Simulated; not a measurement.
# The cost of calculations on C6H9S2

C6H9S2 (SMILES CC[c+]1scc(C)s1) has 17 atoms, and is taken here with a charge of +1 and with spin multiplicity 1. A run at the CCSD(T)/def2-SVP level (165 basis functions) needed 59 s, on 4 threads of an Arm Neoverse V1.

Neighbour distances: C–S 1.70 to 1.75 Å, C–C 1.37 to 1.53 Å, C–H 1.10 to 1.12 Å. Single points, computed with an electronic-structure code. Hardware for each run: 4 threads of an Arm Neoverse V1.

| Method | Basis | Energy (hartree) | Correlation energy (hartree) | Wall time | Notes |
| --- | --- | --- | --- | --- | --- |
| MP2 | def2-TZVPP (396 functions) | −1028.71004 | −1.33713 | 16 s | 16 frozen orbitals |
| CCSD(T) | def2-SVP (165 functions) | −1028.03801 | −1.20426 | 59 s | 16 frozen orbitals |

No ratio is drawn from the two times, since the runs differ in settings.

Another geometry was used too. Neighbour distances: C–S 1.69 to 1.74 Å, C–C 1.35 to 1.54 Å, C–H 1.08 to 1.09 Å. Single point, run with an electronic-structure code. Settings: def2-SVP (165 functions); no search from other starts. r²SCAN-D4 took 2.7 s on 4 threads of an Arm Neoverse V1. Result: energy −1029.57827 hartree.

The CCSD(T)/def2-SVP run was launched with `dft run input.yaml --threads 4 --pin off --max-ram 7830MiB --events-out events.jsonl --progress --plain --runs-dir runs`.

Times are wall-clock times, each measured once on a host shared with other jobs, which makes it rough. The program was a development build of December 2026, and later builds may differ in speed. Unless noted, its times include a search for a lower state from other starts. The results hold for the settings shown, and need not be converged.
